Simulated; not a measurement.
The cost of calculations on Ti2Ge

The system is a crystal of composition Ti2Ge. A run at the r²SCAN level (9 atoms, 6×6×10 k mesh) took 67 s, on 1 thread of an Intel Xeon Platinum 8259CL (Cascade Lake). Every run below took under five minutes.

Cell: 9 atoms, space group P-62m, edges of 6.967, 6.967 and 3.523 Å, angles of 90°, 90° and 120°, 16.46 Å³ per atom. Single points with forces and stress, run with an electronic-structure code. Settings: a 6×6×10 k mesh; no spin polarisation. Each one ran with 1 thread of an Intel Xeon Platinum 8259CL (Cascade Lake).

Method  Basis        Gap (eV)  Pressure (GPa)  Largest force (eV/Å)  Wall time  Notes
PBE     PAW, 420 eV  none      0.0             0.002                 4.2 min    also bands on a path, DOS, Bader charges, populations and fields on a grid
r²SCAN  PAW, 500 eV  none      −1.8            0.055                 67 s

No cost ratio is given, since the runs differ in settings.

The r²SCAN run was launched with:
    dft run input.yaml --threads 1 --pin off --max-ram 2560MiB --backend cpu --events-out ev --progress --plain --runs-dir out

Each time is the wall time of a single run on a host shared with other jobs, which makes it rough. The times of the program are those of a development build of December 2026. The results hold for the settings shown, and need not be converged.
